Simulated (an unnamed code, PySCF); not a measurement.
The cost of calculations on C5H8Si

C5H8Si (SMILES CC1=C[SiH2]C=C1) has 14 atoms, and is taken here as neutral and with spin multiplicity 1.

Neighbour distances: Si–C 1.87 Å, C–C 1.35 to 1.49 Å, Si–H 1.50 Å, C–H 1.09 to 1.10 Å. NMR calculations, computed with PySCF 2.14.0 (with in-house routines). Settings: pcSseg-1 (149 functions); density fitting. Hardware for each run: 1 thread of an Arm Neoverse V2.

Method  Mean C shielding (ppm)  Mean H shielding (ppm)  HOMO–LUMO gap (eV)  Wall time
BP86    58.4                    26.88                   3.37                18 s
PBE     58.7                    26.81                   3.37                17 s
B3LYP   56.2                    27.10                   4.88                9.8 s
PBE0    61.5                    26.90                   5.28                12 s
WP04    50.6                    27.57                   4.32                12 s

With matching settings and hardware, B3LYP took about 0.58 times as long as PBE. A ratio under one can come from fewer iterations or a quieter host. No ratio to PBE is drawn for PBE0 or WP04, because of possibly different loads on the hosts.

Another geometry was used too. Neighbour distances: Si–C 1.87 to 1.88 Å, C–C 1.35 to 1.50 Å, Si–H 1.49 Å, C–H 1.09 to 1.10 Å. Single points, computed with the unnamed code. Each run used 2 threads of an Intel Xeon 6975P-C (Granite Rapids).

Method   Basis                       Energy (hartree)  Correlation energy (hartree)  Notes
MP2      def2-TZVPP (309 functions)  −483.90687        −0.92747                      10 frozen orbitals
CCSD(T)  def2-SVP (128 functions)    −483.52160        −0.85622                      10 frozen orbitals

Another geometry was used too. Neighbour distances: Si–C 1.88 to 1.89 Å, C–C 1.34 to 1.49 Å, Si–H 1.46 Å, C–H 1.08 to 1.09 Å. Single point, run with the unnamed code. Settings: def2-SVP (128 functions); no search from other starts. r²SCAN-D4 result: energy −484.42008 hartree, HOMO–LUMO gap 3.62 eV.

The CCSD(T)/def2-SVP run was launched with:
    dft run input.yaml --threads 2 --pin off --max-ram 5220MiB --events-out events.jsonl --progress --plain --runs-dir runs

Times are wall-clock times, each measured once on a host shared with other jobs, which makes it rough. The unnamed code was a development build of December 2026. The results hold for the settings shown, and need not be converged.
